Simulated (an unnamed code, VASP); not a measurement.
# B27As26H: results and run times by method

The system is a supercell of composition B27As26H.

Cell: 54 atoms, edges of 10.202 Å, angles of 60°, 13.90 Å³ per atom. Single points with forces, run with the unnamed code. Settings: a 2×2×2 shifted k mesh; no spin polarisation. Each run used one NVIDIA H100 GPU and 2 threads of an AMD EPYC 7R13 (Zen 3).
- PBE (plane waves to 420 eV with PAW (an earlier set); started from an earlier run; also populations and analysis of states): 10 s; gap 0.38 eV, largest force 0.024 eV/Å
- r²SCAN (plane waves to 500 eV with PAW (an earlier set)): 18 s; gap 0.42 eV, largest force 0.209 eV/Å

No cost ratio is given, since the runs differ in settings.

The cell is the same as above. Single point with forces, stress and fields on a grid, run with VASP 6.6.1. Settings: plane waves to 420 eV with PAW (As, B, H); a 1×1×1 shifted k mesh; no spin polarisation; symmetry off; HSE06 (PRECFOCK = Fast) with 1 MPI rank on an AMD EPYC (Zen 5). Result: gap 2.09 eV, pressure −2.6 GPa, largest force 0.322 eV/Å.

HSE06 includes a first step with PBE.

Each step of the HSE06 run was launched with `mpirun -np 1 vasp_std > vasp.out`.

Each time is the wall time of a single run on a shared host, where other jobs can slow it. Other jobs may have used the GPU too. The unnamed code was a development build of December 2026, and later builds may differ in speed. Gaps lie between the cell's highest filled and lowest empty level on the k mesh. The 1×1×1 mesh is coarse, and a denser one would cost more. Results belong to these settings; their convergence is not shown here.
